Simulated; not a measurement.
# What PBE and CCSD(T) cost for CH8GaN

CH8GaN has 11 atoms, and is taken here as neutral and with spin multiplicity 1. A run at the CCSD(T)/def2-TZVPP level (222 basis functions) finished in 76 s, on 4 threads of an Arm Neoverse V2. Every run below took under five minutes.

Neighbour distances include: Ga–N 1.97 Å, C–N 1.45 Å, Ga–H 1.56 to 1.90 Å, N–H 1.01 Å. The geometry comes from a search for a transition state. Single points, computed with an electronic-structure code. Each one ran with 4 threads of an Arm Neoverse V2.

| Method | Basis | Energy (hartree) | Correlation energy (hartree) | HOMO–LUMO gap (eV) | Wall time | Notes |
| --- | --- | --- | --- | --- | --- | --- |
| LDA | def2-TZVPP (222 functions) | −2018.59177 | – | – | 1.1 s |  |
| PBE-D4 | def2-TZVPP (222 functions) | −2022.07535 | – | – | 1.6 s |  |
| B97M-V | def2-TZVPP (222 functions) | −2022.12000 | – | – | 7.0 s |  |
| r²SCAN-D4 | def2-TZVPP (222 functions) | −2022.42784 | – | – | 3.1 s |  |
| HF | STO-3G (36 functions) | −1996.56034 | – | – | 0.15 s |  |
| B3LYP-D4 | def2-TZVPP (222 functions) | −2022.56761 | – | – | 1.9 s |  |
| PBE0-D4 | def2-TZVPP (222 functions) | −2022.12687 | – | 6.32 | 1.9 s |  |
| ωB97M-V | def2-TZVPP (222 functions) | −2022.31955 | – | – | 6.5 s |  |
| PBE-QIDH | def2-TZVPP (222 functions) | −2021.77189 | – | – | 3.8 s | 11 frozen orbitals |
| MP2 | def2-QZVPP (443 functions) | −2021.17103 | −0.95256 | – | 16 s | 11 frozen orbitals |
| RPA@PBE | def2-TZVPP (222 functions) | −2021.24215 | −1.12532 | – | 3.3 s | 11 frozen orbitals |
| CCSD(T) | def2-TZVPP (222 functions) | −2020.90658 | −0.73384 | – | 76 s | 11 frozen orbitals |

At the same numerical settings on the same kind of machine, PBE-QIDH/def2-TZVPP took about 2.3 times as long as PBE-D4/def2-TZVPP, RPA@PBE/def2-TZVPP about 2.0 times and CCSD(T)/def2-TZVPP about 46 times. No ratio to PBE-D4/def2-TZVPP is drawn for MP2/def2-QZVPP, since the runs differ in settings.

The CCSD(T)/def2-TZVPP run was launched with `dft run in.yaml --threads 4 --pin off --events-out ev --progress --plain --max-ram 9574MiB`.

Times are wall-clock times, each measured once on a host shared with other jobs, which makes it rough. The program was a development build of December 2026, and later builds may differ in speed. Unless noted, its times include a search for a lower state from other starts. The results hold for the settings shown, and need not be converged.
